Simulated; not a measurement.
# What r²SCAN and PBE0 cost for ZnSiNH2Cl

ZnSiNH2Cl has 6 atoms, and is taken here as neutral and with spin multiplicity 3, which need not be its ground state. A run at the PBE0/def2-TZVPD level (195 basis functions) finished in 13 s, on 2 threads of an Arm Neoverse V2. Every run below took under a minute.

Neighbour distances include: Zn–Cl 2.65 Å, Zn–N 1.90 Å, Si–Cl 2.23 Å, Si–N 1.69 Å. Single point, run with an electronic-structure code. Settings: def2-TZVPD (195 functions); unrestricted. PBE0 took 13 s on 2 threads of an Arm Neoverse V2. Result: energy −2584.46331 hartree.

Another geometry was used too. Neighbour distances include: Zn–Cl 2.36 Å, Zn–N 1.92 Å, Si–Cl 2.27 Å, Si–N 1.67 Å. Single point, computed with an electronic-structure code. Settings: def2-SVP (91 functions); unrestricted; no search from other starts. r²SCAN-D4 took 4.5 s on 2 threads of an Arm Neoverse V2. Result: energy −2584.36378 hartree.

The PBE0/def2-TZVPD run was launched with `dft run input.yaml --threads 2 --pin off --max-ram 4350MiB --events-out events.jsonl --progress --plain --runs-dir runs`.

Times are wall-clock times, each measured once on a host shared with other jobs, which makes it rough. The times of the program are those of a development build of December 2026. Unless noted, its times include a search for a lower state from other starts. Results belong to these settings; their convergence is not shown here.
